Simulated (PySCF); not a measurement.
# What OPBE and ωB97X cost for BePN

BePN has 3 atoms, and is taken here with a charge of +2 and with spin multiplicity 1. A run at the ωB97X-D3(BJ)/def2-TZVP level (87 basis functions) needed 0.94 s in PySCF, on 1 thread of an Arm Neoverse V1. Every run below took under ten seconds.

Neighbour distances: P–N 1.49 Å, Be–N 1.55 Å. Single points, computed with PySCF 2.14.0 (with in-house routines). Settings: def2-TZVP (87 functions); density fitting. Hardware for each run: 1 thread of an Arm Neoverse V1.
- OPBE: 1.1 s; energy −409.98391 hartree, HOMO–LUMO gap 4.95 eV
- ωB97X-D3(BJ): 0.94 s; energy −410.09223 hartree, HOMO–LUMO gap 11.59 eV

No cost ratio is given, since the runs differ in settings.

Each time is the wall time of a single run on a shared host, where other jobs can slow it. The results hold for the settings shown, and need not be converged.
